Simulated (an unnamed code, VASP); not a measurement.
# What PBE cost for YPd2P2

The system is a crystal of composition YPd2P2.

Starting cell: 5 atoms, space group I4/mmm, edges of 5.713 Å, angles of 138.1°, 138.1° and 60.8°, 16.45 Å³ per atom. Relaxations of cell and atoms, computed with the unnamed code. Settings: no spin polarisation.

| Method | Basis | k mesh | Relaxed volume (Å³/atom) | Gap (eV) | Wall time | Hardware | Notes |
| --- | --- | --- | --- | --- | --- | --- | --- |
| BLYP | PAW, 420 eV | 7×7×7 | 17.74 | none | 23 s | 2 threads, Intel Xeon at 2.7 GHz |  |
| PBE | PAW, 420 eV | 7×7×7 | 16.68 | none | 21 s | 2 threads, Intel Xeon at 2.7 GHz |  |
| r²SCAN | PAW, 500 eV | 7×7×7 | 16.45 | none | 42 s | 2 threads, Intel Xeon at 2.7 GHz | also fields on a grid |
| r²SCAN | PAW, 500 eV | 12×12×12 | 16.44 | none | 88 s | 1 thread, AMD EPYC 9R45 (Zen 5) |  |

No ratio to PBE is drawn for r²SCAN (7×7×7 mesh) or r²SCAN (12×12×12 mesh), since the runs differ in hardware or settings.

Another cell: 5 atoms, space group I4/mmm, edges of 3.999, 3.999 and 5.602 Å, angles of 69.1°, 69.1° and 90°, 15.47 Å³ per atom. Single point with forces, stress and fields on a grid, run with VASP 6.6.1. Settings: plane waves to 400 eV with PAW (P, Pd, Y_sv); a 3×3×3 k mesh; no spin polarisation; HSE06 with 1 MPI rank on an Intel Xeon Platinum 8375C (Ice Lake). Result: no gap, pressure 12.5 GPa, largest force 3.069 eV/Å.

The forces show that the atoms are well away from equilibrium.

Each step of the HSE06 run was launched with `mpirun -np 1 vasp_std > vasp.out`.

Times are wall-clock times, each measured once on a host shared with other jobs, which makes it rough. The unnamed code was a development build of December 2026, and later builds may differ in speed. The 3×3×3 mesh is coarse. Results belong to these settings; their convergence is not shown here.
